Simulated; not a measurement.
# YCuTe2 at 3 levels of theory: results, times and hardware

The system is a crystal of composition YCuTe2. A run at the HSE06 level (4 atoms, 4×4×4 k mesh) took 2.2 min, on 2 threads of an Arm Neoverse N1. Every run below took under five minutes.

Cell: 4 atoms, space group P4/mmm, edges of 4.248, 4.248 and 6.028 Å, angles of 90°, 27.19 Å³ per atom. Single points with forces and stress, run with an electronic-structure code. Settings: no spin polarisation. Each one ran with 2 threads of an Arm Neoverse N1.
- PBE (plane waves to 420 eV with PAW; 6×6×4 mesh; also bands on a path and fields on a grid): 16 s; no gap, pressure 0.1 GPa
- r²SCAN (plane waves to 500 eV with PAW; 6×6×4 mesh; also bands on a path): 24 s; no gap, pressure 0.0 GPa
- HSE06 (plane waves to 420 eV with PAW; 4×4×4 mesh): 2.2 min; no gap, pressure 0.0 GPa

No ratio to PBE is drawn for r²SCAN or HSE06, since the runs differ in settings.

Starting cell: 4 atoms, space group P4/mmm, edges of 4.248, 4.248 and 6.039 Å, angles of 90°, 27.25 Å³ per atom. Relaxation of cell and atoms, computed with an electronic-structure code. Further output: fields on a grid. Settings: plane waves to 500 eV with PAW; a 6×6×4 k mesh; no spin polarisation. r²SCAN took 80 s on 2 threads of an Arm Neoverse N1. Result: relaxed volume 27.19 Å³/atom, no gap.

The HSE06 run was launched with `dft run input.yaml --threads 2 --pin off --max-ram 2211MiB --backend cpu --events-out ev --progress --plain --runs-dir out`.

Times are wall-clock times, each measured once on a shared host, where other jobs can slow it. The times of the program are those of a development build of December 2026. The results hold for the settings shown, and need not be converged.
